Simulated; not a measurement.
# Timings for Hg2Br4: PBE, RPA@PBE and more

Hg2Br4 has 6 atoms, and is taken here with a charge of −1 and with spin multiplicity 2. A run at the RPA@PBE/def2-SVPD level (234 basis functions) finished in 27 s, on 4 threads of an Arm Neoverse V2, building on an earlier run. Every run below took under a minute.

Neighbour distances: Hg–Br 2.54 to 2.93 Å. Single points, run with an electronic-structure code. Settings: unrestricted; no search from other starts; core potential; started from an earlier run. Hardware for each run: 4 threads of an Arm Neoverse V2.

| Method | Basis | Energy (hartree) | Correlation energy (hartree) | Wall time | Notes |
| --- | --- | --- | --- | --- | --- |
| PBE-D4 | def2-SVP (192 functions) | −10601.12920 | – | 9.0 s | also forces |
| r²SCAN-D4 | def2-SVP (192 functions) | −10602.71289 | – | 19 s |  |
| PBE0-D4 | def2-SVP (192 functions) | −10601.40869 | – | 14 s |  |
| MP2 | def2-SVPD (234 functions) | −10595.42079 | −1.70646 | 20 s | 36 frozen orbitals |
| RPA@PBE | def2-SVPD (234 functions) | −10595.93922 | −2.34568 | 27 s | 36 frozen orbitals |

No ratio to PBE-D4/def2-SVP is drawn for the higher levels, since the runs differ in settings.

The RPA@PBE/def2-SVPD run was launched with `dft run in.yaml --threads 4 --pin off --events-out ev --progress --plain --max-ram 4787MiB`.

Each time is the wall time of a single run on a shared host, where other jobs can slow it. The program was a development build of December 2026, and later builds may differ in speed. The results hold for the settings shown, and need not be converged.
